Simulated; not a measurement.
# InSi47C48 at 3 levels of theory: results, times and hardware

The system is a supercell of composition InSi47C48 with a charge of +1 per cell. A run at the HSE06 level (96 atoms, 1×1×1 shifted k mesh) needed 37 s, on one NVIDIA H100 GPU and 4 threads of an AMD EPYC 7R13 (Zen 3), building on an earlier run. Every run below took under a minute.

Cell: 96 atoms, edges of 10.718, 10.718 and 10.129 Å, angles of 90°, 90° and 120°, 10.50 Å³ per atom. Single points with forces, computed with an electronic-structure code. Settings: no spin polarisation. Each one ran with one NVIDIA H100 GPU and 4 threads of an AMD EPYC 7R13 (Zen 3).
- PBE (plane waves to 420 eV with PAW; 2×2×2 shifted mesh; started from an earlier run; also populations and analysis of states): 21 s; gap 0.05 eV, largest force 0.413 eV/Å
- r²SCAN (plane waves to 500 eV with PAW; 1×1×1 shifted mesh): 14 s; gap 0.13 eV, largest force 0.062 eV/Å
- HSE06 (plane waves to 420 eV with PAW; 1×1×1 shifted mesh; started from an earlier run; also populations and analysis of states): 37 s; largest force 0.266 eV/Å

No ratio to PBE is drawn for r²SCAN or HSE06, since the runs differ in settings. At one k point in this cell, the results of HSE06 may be off.

Each time is the wall time of a single run on a host shared with other jobs, which makes it rough. Other jobs may have used the GPU too. The times of the program are those of a development build of December 2026. Gaps lie between the cell's highest filled and lowest empty level on the k mesh. Results belong to these settings; their convergence is not shown here.
